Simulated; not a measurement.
# GePH6OF at 2 levels of theory: results, times and hardware

GePH6OF has 10 atoms, and is taken here as neutral and with spin multiplicity 1. A geometry optimisation at the B3LYP-D4/def2-SVP level (108 basis functions) needed 28 s, on 2 threads of an Arm Neoverse V2. Every run below took under a minute.

Neighbour distances at the start include: Ge–F 1.72 Å, Ge–O 1.78 Å, Ge–H 1.52 to 1.54 Å, P–H 1.42 to 1.43 Å. No bond of normal length joins GeH3OF and PH3, which come within 2.12 Å. Geometry optimisation, computed with an electronic-structure code. Settings: def2-SVP (108 functions). B3LYP-D4 took 28 s on 2 threads of an Arm Neoverse V2. Result: energy −2596.63451 hartree, dipole 2.86 D.

Neighbour distances at the start include: Ge–F 1.77 Å, Ge–O 1.79 Å, Ge–H 1.54 Å, P–H 1.43 to 1.44 Å. No bond of normal length joins GeH3OF and PH3, which come within 1.87 Å. Geometry optimisation, computed with an electronic-structure code. Settings: def2-SVP (108 functions). PBE-D4 took 12 s on 4 threads of an Arm Neoverse V1. Result: energy −2595.89926 hartree, dipole 2.88 D.

The B3LYP-D4 run was launched with `dft run input.yaml --threads 2 --pin off --max-ram 3072MiB --backend cpu --events-out ev --progress --plain --runs-dir out`.

Times are wall-clock times, each measured once on a shared host, where other jobs can slow it. The times of the program are those of a development build of December 2026. Unless noted, its times include a search for a lower state from other starts. The results hold for the settings shown, and need not be converged.
